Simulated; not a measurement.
Au9 at 6 levels of theory: results, times and hardware

Au9 has 9 atoms, and is taken here with a charge of −1 and with spin multiplicity 1. A run at the RPA@PBE/def2-SVPD level (315 basis functions) needed 44 s, on 4 threads of an Intel Xeon 6975P-C (Granite Rapids), building on an earlier run.

Neighbour distances: Au–Au 2.68 to 2.91 Å. Single points, run with an electronic-structure code. Settings: no search from other starts; core potential; started from an earlier run. Each run used 4 threads of an Intel Xeon 6975P-C (Granite Rapids).

Method     Basis                      Energy (hartree)  Correlation energy (hartree)  HOMO–LUMO gap (eV)  Wall time  Notes
PBE-D4     def2-SVPD (315 functions)  −1222.44132       –                             0.83                9.0 s
r²SCAN-D4  def2-SVP (288 functions)   −1222.55926       –                             0.96                15 s       also forces
PBE0-D4    def2-SVPD (315 functions)  −1221.98237       –                             1.89                26 s
PBE-QIDH   def2-SVP (288 functions)   −1220.05230       –                             –                   28 s       no frozen orbitals
MP2        def2-SVPD (315 functions)  −1216.96494       −3.62454                      –                   31 s       no frozen orbitals
RPA@PBE    def2-SVPD (315 functions)  −1217.60543       −4.49246                      –                   44 s       no frozen orbitals

No ratio to PBE-D4/def2-SVPD is drawn for the higher levels, because of different settings or a start from an earlier run.

The RPA@PBE/def2-SVPD run was launched with:
    dft run in.yaml --threads 4 --pin off --events-out ev --progress --plain --max-ram 4787MiB

Each time is the wall time of a single run on a shared host, where other jobs can slow it. The program was a development build of December 2026, and later builds may differ in speed. Results belong to these settings; their convergence is not shown here.
